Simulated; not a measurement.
What HF and r²SCAN cost for C6H7NO

C6H7NO (SMILES Cc1cc(C=O)c[nH]1) has 15 atoms, and is taken here as neutral and with spin multiplicity 1. A run at the r²SCAN-D4/def2-SVP level (147 basis functions) took 6.9 s, on 2 threads of an Intel Xeon at 2.5 GHz (Skylake/Cascade Lake). Every run below took under ten seconds.

Neighbour distances include: C–O 1.21 Å, C–N 1.35 to 1.37 Å, C–C 1.36 to 1.49 Å, N–H 1.01 Å. Single points, computed with an electronic-structure code. Hardware for each run: 2 threads of an Intel Xeon at 2.5 GHz (Skylake/Cascade Lake).

Method     Basis                     Energy (hartree)  HOMO–LUMO gap (eV)  Wall time  Notes
r²SCAN-D4  def2-SVP (147 functions)  −362.35185        3.98                6.9 s      no search from other starts
HF         STO-3G (47 functions)     −356.04014        –                   1.5 s

No ratio is drawn from the two times, since the runs differ in settings.

The r²SCAN-D4/def2-SVP run was launched with:
    dft run input.yaml --threads 2 --pin off --max-ram 5220MiB --events-out events.jsonl --progress --plain --runs-dir runs

Times are wall-clock times, each measured once on a host shared with other jobs, which makes it rough. The times of the program are those of a development build of December 2026. Unless noted, its times include a search for a lower state from other starts. Results belong to these settings; their convergence is not shown here.
